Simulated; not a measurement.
# Timings for CH3Cl2Si: PBE, CCSD(T) and more

CH3Cl2Si has 7 atoms, and is taken here with a charge of −1 and with spin multiplicity 1. A run at the CCSD(T)/def2-SVP level (83 basis functions) needed 4.5 s, on 1 thread of an Intel Xeon Platinum 8375C (Ice Lake).

Neighbour distances: Si–Cl 2.16 to 2.24 Å, Si–C 1.74 Å, Si–H 1.50 Å, C–H 1.10 Å. Single points, computed with an electronic-structure code. Settings: def2-SVP (83 functions). Each run used 1 thread of an Intel Xeon Platinum 8375C (Ice Lake).

| Method | Energy (hartree) | Correlation energy (hartree) | Wall time | Notes |
| --- | --- | --- | --- | --- |
| BLYP | −1249.44189 | – | 1.8 s |  |
| PBE | −1248.90608 | – | 1.2 s |  |
| r²SCAN | −1249.39028 | – | 3.9 s |  |
| HF | −1247.21468 | – | 0.87 s |  |
| B3LYP | −1249.53869 | – | 2.2 s |  |
| PBE0-D4 | −1249.02848 | – | 2.1 s |  |
| ωB97M-V | −1249.40883 | – | 11 s |  |
| B2PLYP | −1249.01491 | – | 3.6 s | 16 frozen orbitals |
| MP2 | −1247.71998 | −0.50529 | 1.1 s | 16 frozen orbitals |
| RPA@PBE | −1248.01953 | −0.83924 | 3.3 s | 16 frozen orbitals |
| CCSD(T) | −1247.78051 | −0.56583 | 4.5 s | 16 frozen orbitals |

On like hardware and at like settings, B2PLYP took about 2.9 times as long as PBE, MP2 about as long and RPA@PBE about 2.7 times. No ratio to PBE is drawn for CCSD(T), since the runs differ in settings. MP2 gives 89 % of the correlation energy of CCSD(T).

The CCSD(T) run was launched with `dft run molecule.yaml --threads 1 --pin off --max-ram 3480MiB --events-out events.jsonl --progress --plain --runs-dir runs`.

Times are wall-clock times, each measured once on a host shared with other jobs, which makes it rough. The times of the program are those of a development build of December 2026. Unless noted, its times include a search for a lower state from other starts. The results hold for the settings shown, and need not be converged.
